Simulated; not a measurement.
# C2Si2 at 4 levels of theory: results, times and hardware

C2Si2 has 4 atoms, and is taken here with a charge of −1 and with spin multiplicity 2. A run at the CCSD(T)/def2-TZVPD level (160 basis functions) took 23 s, on 4 threads of an Arm Neoverse V2, building on an earlier run.

Neighbour distances: Si–C 1.85 Å, C–C 1.45 Å. Single points, computed with an electronic-structure code. Settings: def2-TZVPD (160 functions); unrestricted; no search from other starts; started from an earlier run. Each run used 4 threads of an Arm Neoverse V2.
- PBE-D4: 1.4 s; energy −654.75585 hartree
- r²SCAN-D4: 3.2 s; energy −655.03796 hartree
- PBE0-D4: 1.9 s; energy −654.80098 hartree
- CCSD(T) (12 frozen orbitals): 23 s; energy −654.06252 hartree, correlation energy −0.55445 hartree

No ratio to PBE-D4 is drawn for r²SCAN-D4, PBE0-D4 or CCSD(T), because of different settings or a start from an earlier run. The highest filled level lies above zero in at least one run, where the extra charge is then held only by the finite basis.

The CCSD(T) run was launched with `dft run in.yaml --threads 4 --pin off --events-out ev --progress --plain --max-ram 3916MiB`.

Each time is the wall time of a single run on a shared host, where other jobs can slow it. The program was a development build of December 2026, and later builds may differ in speed. The results hold for the settings shown, and need not be converged.
